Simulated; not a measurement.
# What PBE and HSE06 cost for Co2Pt

Co2Pt has 3 atoms, and is taken here as neutral and with spin multiplicity 1. A run at the HSE06-D4/def2-TZVP level (130 basis functions) finished in 5.5 s, on 4 threads of an Arm Neoverse V1, building on an earlier run.

Neighbour distances: Co–Pt 2.22 Å. Single points, computed with an electronic-structure code. Settings: def2-TZVP (130 functions); no search from other starts; core potential; started from an earlier run. Each one ran with 4 threads of an Arm Neoverse V1.
- PBE-D4 (also forces): 7.5 s; energy −2884.39166 hartree, dipole 1.29 D
- r²SCAN-D4: 17 s; energy −2884.76235 hartree, HOMO–LUMO gap 0.17 eV
- HSE06-D4: 5.5 s; energy −2884.19653 hartree, HOMO–LUMO gap 1.36 eV
- PBE0-D4: 11 s; energy −2884.20612 hartree, HOMO–LUMO gap 2.12 eV
- r²SCANh-D4: 24 s; energy −2884.64215 hartree, HOMO–LUMO gap 0.93 eV

No ratio to PBE-D4 is drawn for the higher levels, since the runs differ in settings.

The HSE06-D4 run was launched with `dft run in.yaml --threads 4 --pin off --events-out ev --progress --plain --max-ram 3916MiB`.

Each time is the wall time of a single run on a shared host, where other jobs can slow it. The times of the program are those of a development build of December 2026. Results belong to these settings; their convergence is not shown here.
